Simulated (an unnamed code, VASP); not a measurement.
# Timings for KB5H8O12: PBE and r²SCAN

The system is a periodic cell of composition KB5H8O12. A run at the r²SCAN level (52 atoms, 2×3×3 k mesh) needed 1.9 min in the unnamed code, on 1 thread of an Intel Xeon 6975P-C (Granite Rapids).

Cell: 52 atoms, space group Aea2, edges of 10.802, 7.438 and 7.438 Å, angles of 94.3°, 90° and 90°, 11.46 Å³ per atom. Single points with forces, stress, populations and field gradients, run with the unnamed code. Settings: a 2×3×3 k mesh; no spin polarisation. Hardware for each run: 1 thread of an Intel Xeon 6975P-C (Granite Rapids).

| Method | Basis | Gap (eV) | Pressure (GPa) | Largest force (eV/Å) | Wall time |
| --- | --- | --- | --- | --- | --- |
| PBE | PAW, 420 eV | 5.20 | −0.1 | 0.138 | 59 s |
| r²SCAN | PAW, 500 eV | 5.76 | −3.0 | 0.567 | 1.9 min |

No ratio is drawn from the two times, since the runs differ in settings.

The cell is the same as above. Single point with forces, stress and field gradients, run with VASP 6.6.1. Settings: plane waves to 580 eV with PAW (B, H, K_sv, O); a 2×3×3 k mesh; no spin polarisation. r²SCAN result: gap 5.75 eV, pressure −2.8 GPa, largest force 0.460 eV/Å.

The r²SCAN (unnamed code) run was launched with `dft run input.yaml --threads 1 --pin off --max-ram 2560MiB --backend cpu --events-out ev --progress --plain --runs-dir out`.

Times are wall-clock times, each measured once on a host shared with other jobs, which makes it rough. The unnamed code was a development build of December 2026, and later builds may differ in speed. Gaps are read on the k mesh, which can miss the band edges. Results belong to these settings; their convergence is not shown here.
